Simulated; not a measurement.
What PBE and HSE06 cost for Na2Fe2As2

The system is a slab of composition Na2Fe2As2. A run at the HSE06 level (6 atoms, 6×6×1 k mesh) finished in 7.1 min, on 8 threads of an AMD EPYC 7R43 (Zen 3).

Cell: 6 atoms, edges of 3.813, 3.813 and 22.980 Å, angles of 90°. Single points with populations, run with an electronic-structure code. Settings: spin-polarised.

Method  Basis        k mesh   Gap (eV)  Largest force (eV/Å)  Wall time  Hardware                                              Notes
PBE     PAW, 420 eV  6×6×1    none      0.090                 14 s       8 threads, AMD EPYC 7R43 (Zen 3)                      also forces
r²SCAN  PAW, 500 eV  10×10×1  none      –                     3.5 min    4 threads, Intel Xeon Platinum 8259CL (Cascade Lake)  also fields on a grid
HSE06   PAW, 420 eV  6×6×1    0.82      –                     7.1 min    8 threads, AMD EPYC 7R43 (Zen 3)

No ratio to PBE is drawn for r²SCAN or HSE06, since the runs differ in hardware or settings.

The HSE06 run was launched with:
    dft run input.yaml --threads 8 --pin off --max-ram 22528MiB --backend cpu --events-out ev --progress --plain --runs-dir out

Times are wall-clock times, each measured once on a shared host, where other jobs can slow it. The program was a development build of December 2026, and later builds may differ in speed. With spin, its times can include a search for a lower state. Gaps lie between the cell's highest filled and lowest empty level on the k mesh. Some runs may not have reached the lowest state. The results hold for the settings shown, and need not be converged.
